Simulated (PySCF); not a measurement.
# C10H18Si: results and run times by method

C10H18Si (SMILES C=C[Si](C=C)(C=C)C(C)(C)C) has 29 atoms, and is taken here as neutral and with spin multiplicity 1. An NMR calculation at the B3LYP/pcSseg-1 level (284 basis functions) took 59 s in PySCF, on 2 threads of an Intel Xeon Platinum 8259CL (Cascade Lake).

Neighbour distances: Si–C 1.88 to 1.91 Å, C–C 1.34 to 1.53 Å, C–H 1.10 Å. NMR calculations, computed with PySCF 2.14.0 (with in-house routines). Settings: pcSseg-1 (284 functions); density fitting. Each run used 2 threads of an Intel Xeon Platinum 8259CL (Cascade Lake).

| Method | Mean C shielding (ppm) | Mean H shielding (ppm) | HOMO–LUMO gap (eV) | Wall time | Notes |
| --- | --- | --- | --- | --- | --- |
| B3LYP | 81.8 | 27.76 | 6.58 | 59 s |  |
| PBE0 | 87.2 | 27.58 | 6.97 | 80 s | also field gradients and fields on a grid |

No ratio is drawn from the two times, since the runs differ in settings.

Each time is the wall time of a single run on a host shared with other jobs, which makes it rough. The results hold for the settings shown, and need not be converged.
